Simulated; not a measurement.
# CH3F3SZr at 3 levels of theory: results, times and hardware

CH3F3SZr (SMILES C[S][Zr]([F])([F])[F]) has 9 atoms, and is taken here as neutral and with spin multiplicity 1. A run at the CCSD(T)/def2-SVP level (120 basis functions) took 38 s, on 2 threads of an Arm Neoverse V1. Every run below took under a minute.

Neighbour distances: Zr–S 2.42 Å, Zr–F 1.90 Å, C–S 1.84 Å, C–H 1.10 Å. Single points, run with an electronic-structure code. Settings: core potential. Each one ran with 2 threads of an Arm Neoverse V1.

| Method | Basis | Energy (hartree) | Correlation energy (hartree) | HOMO–LUMO gap (eV) | Dipole (D) | Wall time | Notes |
| --- | --- | --- | --- | --- | --- | --- | --- |
| PBE0 | def2-SVPD (174 functions) | −784.13975 | – | 5.71 | 1.61 | 8.7 s | also forces |
| MP2 | def2-TZVPP (264 functions) | −783.91626 | −1.45240 | – | – | 10 s | 9 frozen orbitals |
| CCSD(T) | def2-SVP (120 functions) | −783.02395 | −1.13630 | – | – | 38 s | 9 frozen orbitals |

No ratio to PBE0/def2-SVPD is drawn for MP2/def2-TZVPP or CCSD(T)/def2-SVP, since the runs differ in settings.

The CCSD(T)/def2-SVP run was launched with `dft run input.yaml --threads 2 --pin off --max-ram 5220MiB --events-out events.jsonl --progress --plain --runs-dir runs`.

Times are wall-clock times, each measured once on a shared host, where other jobs can slow it. The program was a development build of December 2026, and later builds may differ in speed. Unless noted, its times include a search for a lower state from other starts. Results belong to these settings; their convergence is not shown here.
